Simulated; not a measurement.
# How long does r²SCAN take for Sn3F2?

The system is a crystal of composition Sn3F2. A run at the r²SCAN level (5 atoms, 12×12×12 k mesh) took 66 s, on 1 thread of an Intel Xeon Platinum 8259CL (Cascade Lake). Every run below took under five minutes.

Starting cell: 5 atoms, space group I4/mmm, edges of 8.477 Å, angles of 155.5°, 155.5° and 35°, 20.97 Å³ per atom. Relaxation of cell and atoms, run with an electronic-structure code. Settings: plane waves to 420 eV with PAW; a 6×6×6 k mesh; no spin polarisation. PBE took 69 s on 1 thread of an Intel Xeon Platinum 8259CL (Cascade Lake). Result: relaxed volume 20.46 Å³/atom, no gap.

Another cell: 5 atoms, space group I4/mmm, edges of 7.917 Å, angles of 152.5°, 152.5° and 39.3°, 21.15 Å³ per atom. Single point with forces and stress, run with an electronic-structure code. Settings: plane waves to 500 eV with PAW; a 12×12×12 k mesh; no spin polarisation. r²SCAN took 66 s on 1 thread of an Intel Xeon Platinum 8259CL (Cascade Lake). Result: no gap, pressure −2.2 GPa, largest force 0.193 eV/Å.

The r²SCAN run was launched with `dft run input.yaml --threads 1 --pin off --max-ram 2560MiB --backend cpu --events-out ev --progress --plain --runs-dir out`.

Each time is the wall time of a single run on a shared host, where other jobs can slow it. The times of the program are those of a development build of December 2026. The results hold for the settings shown, and need not be converged.
